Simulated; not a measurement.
# How long does r²SCAN take for C5H6F2O?

C5H6F2O (SMILES FCOC1=C(F)CC1) has 14 atoms, and is taken here as neutral and with spin multiplicity 1. A run at the r²SCAN-D4/def2-SVP level (142 basis functions) finished in 1.8 s, on 4 threads of an Arm Neoverse V1.

Neighbour distances: C–F 1.34 to 1.35 Å, C–O 1.36 to 1.39 Å, C–C 1.33 to 1.55 Å, C–H 1.09 to 1.10 Å. Single points, computed with an electronic-structure code. Each run used 4 threads of an Arm Neoverse V1.
- r²SCAN-D4 (def2-SVP, 142 functions; no search from other starts): 1.8 s; energy −468.38005 hartree
- HF (STO-3G, 46 functions): 0.18 s; energy −460.37555 hartree

No cost ratio is given, since the runs differ in settings.

The r²SCAN-D4/def2-SVP run was launched with `dft run input.yaml --threads 4 --pin off --max-ram 7830MiB --events-out events.jsonl --progress --plain --runs-dir runs`.

Times are wall-clock times, each measured once on a host shared with other jobs, which makes it rough. The times of the program are those of a development build of December 2026. Unless noted, its times include a search for a lower state from other starts. Results belong to these settings; their convergence is not shown here.
